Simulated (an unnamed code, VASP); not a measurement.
What PBE and G₀W₀+BSE@PBE cost for MgBr2

The system is a crystal of composition MgBr2. A run at the G₀W₀+BSE@PBE level (3 atoms, 4×4×2 k mesh) took 3.3 min in VASP, with 1 MPI rank on an Intel Xeon Platinum 8488C (Sapphire Rapids).

Cell: 3 atoms, space group P-3m1, edges of 3.810, 3.810 and 6.260 Å, angles of 90°, 90° and 120°, 26.23 Å³ per atom. Single points, computed with VASP 6.6.1. Settings: no spin polarisation.

Method        Basis                       k mesh  Gap (eV)  Lowest direct exciton (eV)  Pressure (GPa)  Largest force (eV/Å)  Wall time  Hardware                                                 Notes
PBE           PAW (Br_GW, Mg_GW), 450 eV  3×3×2   4.23      –                           1.2             0.379                 6.3 s      1 MPI rank, AMD EPYC 9R45 (Zen 5)                        also forces, stress and fields on a grid
HSE06         PAW (Br, Mg), 520 eV        6×6×3   5.45      –                           −0.4            0.517                 16 min     1 MPI rank, Intel Xeon Platinum 8488C (Sapphire Rapids)  also forces and stress
PBE0          PAW (Br, Mg), 520 eV        6×6×4   6.15      –                           −0.4            0.510                 30 min     1 MPI rank, Intel Xeon Gold 6455B (Sapphire Rapids)      also forces and stress
G₀W₀@PBE      PAW (Br_GW, Mg_GW), 450 eV  3×3×2   6.31      –                           –               –                     81 s       1 MPI rank, AMD EPYC 9R45 (Zen 5)                        145 bands; screening to 120 eV; PRECFOCK = Fast
evGW@PBE      PAW (Br_GW, Mg_GW), 500 eV  3×3×2   7.22      –                           –               –                     8.2 min    1 MPI rank, Intel Xeon Platinum 8259CL (Cascade Lake)    242 bands; screening to 120 eV; 4 iterations; PRECFOCK = Fast
evGW₀@PBE     PAW (Br_GW, Mg_GW), 450 eV  3×3×2   6.73      –                           –               –                     4.8 min    1 MPI rank, Intel Xeon Platinum 8375C (Ice Lake)         242 bands; screening to 120 eV; 4 iterations; PRECFOCK = Fast
G₀W₀+BSE@PBE  PAW (Br_GW, Mg_GW), 450 eV  4×4×2   6.30      5.41                        –               –                     3.3 min    1 MPI rank, Intel Xeon Platinum 8488C (Sapphire Rapids)  112 bands; screening to 100 eV; BSE over 4 filled and 4 empty bands; PRECFOCK = Fast in GW

No ratio to PBE is drawn for the higher levels, since the runs differ in hardware or settings. The 6.31 eV of G₀W₀@PBE is a quasiparticle gap; its starting point has 4.23 eV. The exciton of G₀W₀+BSE@PBE is to be compared with that run's direct quasiparticle gap of 6.30 eV. The times of HSE06 and PBE0 include a first step with PBE, which took 11 s and 12 s. Of the 3.3 min for G₀W₀+BSE@PBE, the GW step itself took 72 s and the BSE step took 14 s.

The cell is the same as above. Single points, computed with the unnamed code. Settings: a 6×6×4 k mesh; no spin polarisation.

Method      Basis        Gap (eV)  Pressure (GPa)  Largest force (eV/Å)  Hardware                                            Notes
PBE         PAW, 420 eV  4.27      0.8             0.344                 1 thread, Arm Neoverse V1                           also forces and stress
r²SCAN      PAW, 500 eV  5.11      −0.3            0.437                 1 thread, Arm Neoverse V2                           also forces, stress and fields on a grid
HSE06       PAW, 420 eV  5.48      −0.2            0.495                 1 × NVIDIA H100 + 2 threads, AMD EPYC 7R13 (Zen 3)  also forces, stress, bands on a path and fields on a grid
G₀W₀@HSE06  PAW, 420 eV  6.91      –               –                     1 × NVIDIA H100 + 2 threads, AMD EPYC 7R13 (Zen 3)  234 empty bands; screening to 120 eV; contour deformation

No ratio to PBE is drawn for r²SCAN, HSE06 or G₀W₀@HSE06, since the runs differ in hardware and settings. From PBE to HSE06 the gap goes from 4.27 to 5.48 eV. The 6.91 eV of G₀W₀@HSE06 is a quasiparticle gap; its starting point has 5.48 eV.

Another cell: 3 atoms, space group P-3m1, edges of 3.852, 3.852 and 6.521 Å, angles of 90°, 90° and 120°, 27.94 Å³ per atom. Single point, computed with the unnamed code. Settings: plane waves to 1143 eV with norm-conserving potentials; a 6×6×2 k mesh; RPA@PBE (response to 220 eV, extrapolated) on one NVIDIA H100 GPU and 2 threads of an AMD EPYC 7R13 (Zen 3). Result: correlation energy −9.744 eV/atom.

Starting cell: 3 atoms, space group P-3m1, edges of 3.810, 3.810 and 6.260 Å, angles of 90°, 90° and 120°, 26.23 Å³ per atom. Relaxations of cell and atoms, computed with the unnamed code. Settings: no spin polarisation. Hardware for each run: 1 thread of an Arm Neoverse V1.

Method  Basis        k mesh   Relaxed volume (Å³/atom)  Gap (eV)  Notes
PBE     PAW, 420 eV  6×6×4    31.73                     4.47
r²SCAN  PAW, 500 eV  12×12×6  27.95                     5.27      also fields on a grid

Each step of the G₀W₀+BSE@PBE run was launched with:
    mpirun -np 1 vasp_std > vasp.out

Each time is the wall time of a single run on a shared host, where other jobs can slow it. Gaps are read on the k mesh, which can miss the band edges. Results belong to these settings; their convergence is not shown here.
